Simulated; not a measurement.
# How long does CCSD(T) take for BGeH5O?

BGeH5O has 8 atoms, and is taken here as neutral and with spin multiplicity 1. A run at the CCSD(T)/def2-TZVPP level (180 basis functions) finished in 47 s, on 2 threads of an AMD EPYC 7B13 (Zen 3).

Neighbour distances include: Ge–O 2.23 Å, B–Ge 2.04 Å, Ge–H 1.58 Å, O–H 0.96 to 0.97 Å. Single points, run with an electronic-structure code. Settings: def2-TZVPP (180 functions). Each run used 2 threads of an AMD EPYC 7B13 (Zen 3).
- PBE-D4: 1.5 s; energy −2179.62320 hartree
- r²SCAN-D4: 2.9 s; energy −2179.99657 hartree
- B3LYP-D4: 2.3 s; energy −2180.13194 hartree
- PBE0-D4: 2.3 s; energy −2179.68315 hartree, HOMO–LUMO gap 4.36 eV
- ωB97M-V: 7.0 s; energy −2179.89843 hartree
- CCSD(T) (11 frozen orbitals): 47 s; energy −2178.46357 hartree, correlation energy −0.66008 hartree

At the same numerical settings on the same kind of machine, r²SCAN-D4 took about 1.9 times as long as PBE-D4, ωB97M-V about 4.6 times and CCSD(T) about 31 times.

The CCSD(T) run was launched with `dft run in.yaml --threads 2 --pin off --events-out ev --progress --plain --max-ram 4352MiB`.

Each time is the wall time of a single run on a shared host, where other jobs can slow it. The times of the program are those of a development build of December 2026. Unless noted, its times include a search for a lower state from other starts. The results hold for the settings shown, and need not be converged.
